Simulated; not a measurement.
# C2HF2Si at 11 levels of theory: results, times and hardware

C2HF2Si (SMILES C#C[Si](F)F) has 6 atoms, and is taken here as neutral and with spin multiplicity 2. A run at the CCSD(T)/def2-TZVPP level (180 basis functions) finished in 2.4 min, on 4 threads of an Arm Neoverse V1.

Neighbour distances: Si–F 1.59 Å, Si–C 1.81 Å, C–C 1.21 Å, C–H 1.07 Å. Single points, computed with an electronic-structure code. Settings: unrestricted. Each run used 4 threads of an Arm Neoverse V1.

| Method | Basis | Energy (hartree) | Correlation energy (hartree) | Dipole (D) | Wall time | Notes |
| --- | --- | --- | --- | --- | --- | --- |
| LDA | def2-TZVPP (180 functions) | −563.00710 | – | – | 1.1 s |  |
| BLYP-D4 | def2-TZVPP (180 functions) | −566.11814 | – | – | 2.2 s |  |
| B97M-V | def2-TZVPP (180 functions) | −565.99569 | – | – | 7.5 s |  |
| r²SCAN-D4 | def2-TZVPP (180 functions) | −565.99281 | – | 2.16 | 4.9 s | also forces |
| HSE06-D4 | def2-TZVPP (180 functions) | −565.71641 | – | – | 2.8 s |  |
| PBE0-D4 | def2-TZVPP (180 functions) | −565.73515 | – | – | 2.9 s |  |
| r²SCANh-D4 | def2-TZVPP (180 functions) | −565.97524 | – | – | 5.5 s |  |
| PBE-QIDH | def2-TZVPP (180 functions) | −565.61154 | – | – | 5.5 s | 9 frozen orbitals |
| MP2 | def2-QZVPP (328 functions) | −565.28223 | −0.95615 | – | 18 s | 9 frozen orbitals |
| RPA@PBE | def2-TZVPP (180 functions) | −565.60354 | −1.36238 | – | 4.6 s | 9 frozen orbitals |
| CCSD(T) | def2-TZVPP (180 functions) | −565.23066 | −0.92699 | – | 2.4 min | 9 frozen orbitals |

No ratio to LDA/def2-TZVPP is drawn for the higher levels, because of different settings or searches for a lower state.

The CCSD(T)/def2-TZVPP run was launched with `dft run in.yaml --threads 4 --pin off --events-out ev --progress --plain --max-ram 10444MiB`.

Each time is the wall time of a single run on a host shared with other jobs, which makes it rough. The program was a development build of December 2026, and later builds may differ in speed. Unless noted, its times include a search for a lower state from other starts. Results belong to these settings; their convergence is not shown here.
